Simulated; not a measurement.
# How long does r²SCAN take for CH2AlF?

CH2AlF has 5 atoms, and is taken here with a charge of −1 and with spin multiplicity 2. A run at the r²SCAN-D4/def2-SVPD level (83 basis functions) needed 5.4 s, on 1 thread of an Arm Neoverse V1. Every run below took under ten seconds.

Neighbour distances: Al–C 1.95 Å, C–F 1.46 Å, C–H 1.12 Å. No bond of normal length joins CHAlF and H, which come within 1.93 Å. Single points, run with an electronic-structure code. Settings: unrestricted. Each one ran with 1 thread of an Arm Neoverse V1.

| Method | Basis | Energy (hartree) | Wall time | Notes |
| --- | --- | --- | --- | --- |
| r²SCAN-D4 | def2-SVPD (83 functions) | −381.19583 | 5.4 s | no search from other starts |
| HF | STO-3G (21 functions) | −375.18405 | 0.46 s |  |

No cost ratio is given, since the runs differ in settings.

The r²SCAN-D4/def2-SVPD run was launched with `dft run input.yaml --threads 1 --pin off --max-ram 2610MiB --events-out events.jsonl --progress --plain --runs-dir runs`.

Times are wall-clock times, each measured once on a shared host, where other jobs can slow it. The times of the program are those of a development build of December 2026. Unless noted, its times include a search for a lower state from other starts. Results belong to these settings; their convergence is not shown here.
